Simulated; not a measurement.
# Timings for WCl2F4: PBE and r²SCAN

The system is a crystal of composition WCl2F4. A run at the r²SCAN level (7 atoms, 6×6×6 k mesh) needed 28 s, on 1 thread of an Arm Neoverse V1.

Cell: 7 atoms, space group I4/mmm, edges of 6.658 Å, angles of 125.5°, 125.5° and 80.8°, 26.96 Å³ per atom. Single points with forces and stress, computed with an electronic-structure code. Settings: a 6×6×6 k mesh; no spin polarisation. Each run used 1 thread of an Arm Neoverse V1.

| Method | Basis | Gap (eV) | Pressure (GPa) | Largest force (eV/Å) | Wall time | Notes |
| --- | --- | --- | --- | --- | --- | --- |
| PBE | PAW, 420 eV | 2.96 | 0.0 | 0.002 | 1.9 min | also bands on a path, DOS, Bader charges and populations |
| r²SCAN | PAW, 500 eV | 3.23 | −1.9 | 0.573 | 28 s |  |

No cost ratio is given, since the runs differ in settings.

The r²SCAN run was launched with `dft run input.yaml --threads 1 --pin off --max-ram 2560MiB --backend cpu --events-out ev --progress --plain --runs-dir out`.

Each time is the wall time of a single run on a host shared with other jobs, which makes it rough. The times of the program are those of a development build of December 2026. Gaps are read on the k mesh, which can miss the band edges. Results belong to these settings; their convergence is not shown here.
